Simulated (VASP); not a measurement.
# The cost of calculations on CaPbBi

The system is a crystal of composition CaPbBi. A run at the r²SCAN level (6 atoms, 8×8×5 k mesh) finished in 31 min in VASP, with 1 MPI rank on an AMD EPYC (Zen 5).

Cell: 6 atoms, space group P6_3/mmc, edges of 5.085, 5.085 and 7.631 Å, angles of 90°, 90° and 120°, 28.48 Å³ per atom. Single point with forces and stress, run with VASP 6.6.1. Settings: plane waves to 550 eV with PAW (Bi_d, Ca_sv, Pb_d); an 8×8×5 k mesh; no spin polarisation. r²SCAN took 31 min with 1 MPI rank on an AMD EPYC (Zen 5). Result: no gap, pressure 8.6 GPa.

The time of r²SCAN includes a first step with PBE, which took 6.8 min.

Another cell: 6 atoms, space group P6_3/mmc, edges of 5.067, 5.067 and 7.604 Å, angles of 90°, 90° and 120°, 28.18 Å³ per atom. Single point with forces and stress, computed with VASP 6.6.1. Settings: plane waves to 500 eV with PAW (Bi_d, Ca_sv, Pb_d); an 8×8×5 k mesh; no spin polarisation. PBE took 5.1 min with 1 MPI rank on an AMD EPYC (Zen 5). Result: no gap, pressure 10.1 GPa.

Each step of the r²SCAN run was launched with `mpirun -np 1 vasp_std > vasp.out`.

Each time is the wall time of a single run on a shared host, where other jobs can slow it. Results belong to these settings; their convergence is not shown here.
